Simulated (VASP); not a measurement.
# Dy2TeO2: results and run times by method

The system is a crystal of composition Dy2TeO2. A run at the r²SCAN level (5 atoms, 7×7×7 k mesh) finished in 4.5 h in VASP, with 1 MPI rank on an AMD EPYC (Zen 5).

Cell: 5 atoms, space group I4/mmm, edges of 6.813 Å, angles of 146.6°, 146.6° and 48°, 19.09 Å³ per atom. Single points with forces and stress, run with VASP 6.6.1. Settings: a 7×7×7 k mesh.

| Method | Basis | Gap (eV) | Pressure (GPa) | Largest force (eV/Å) | Net moment (μB) | Wall time | Hardware | Notes |
| --- | --- | --- | --- | --- | --- | --- | --- | --- |
| PBE+U | PAW (Dy, O, Te), 600 eV | none | 0.4 | 0.853 | 9.96 | 1.8 h | 1 MPI rank, Intel Xeon Platinum 8559C (Emerald Rapids) | U = 3 eV on Dy; spin-polarised; also populations and fields on a grid |
| PBEsol+U | PAW (Dy, O, Te), 600 eV | none | −3.4 | 1.487 | – | 51 min | 1 MPI rank, Intel Xeon Platinum 8481C (Sapphire Rapids) | U = 4 eV on Dy; no spin polarisation |
| r²SCAN | PAW (Dy, O, Te), 800 eV | 0.68 | −1.0 | 0.838 | 0.00 | 4.5 h | 1 MPI rank, AMD EPYC (Zen 5) | spin-polarised; also populations |

No ratio to PBE+U is drawn for r²SCAN, since the runs differ in hardware and settings. The forces show that the atoms are well away from equilibrium. The time of r²SCAN includes a first step with PBE, which took 2.5 h.

Each step of the r²SCAN run was launched with `mpirun -np 1 vasp_std > vasp.out`.

Times are wall-clock times, each measured once on a shared host, where other jobs can slow it. Gaps are read on the k mesh, which can miss the band edges. Some runs may not have reached the lowest state. Results belong to these settings; their convergence is not shown here.
